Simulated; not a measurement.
# How long does HSE06 take for MgSi32C31?

The system is a supercell of composition MgSi32C31 with a charge of −2 per cell. A run at the HSE06 level (64 atoms, 1×1×1 shifted k mesh) took 1.9 min, on 7 threads of an Arm Neoverse V2. Every run below took under five minutes.

Cell: 64 atoms, edges of 8.714 Å, angles of 90°, 10.34 Å³ per atom. Single points with forces, populations and analysis of states, computed with an electronic-structure code. Settings: a 1×1×1 shifted k mesh; no spin polarisation; symmetry off. Each one ran with 7 threads of an Arm Neoverse V2.
- r²SCAN (plane waves to 500 eV with PAW): 17 s; gap 0.45 eV, largest force 0.363 eV/Å
- HSE06 (plane waves to 420 eV with PAW): 1.9 min; largest force 0.370 eV/Å

No cost ratio is given, since the runs differ in settings. At one k point in this cell, the results of HSE06 may be off.

The HSE06 run was launched with `dft run in.yaml --threads 7 --pin off --max-ram 13300MiB --runs-dir r --events-out ev --progress --plain`.

Each time is the wall time of a single run on a host shared with other jobs, which makes it rough. The program was a development build of December 2026, and later builds may differ in speed. Gaps lie between the cell's highest filled and lowest empty level on the k mesh. The 1×1×1 mesh is coarse, and a denser one would cost more. Results belong to these settings; their convergence is not shown here.
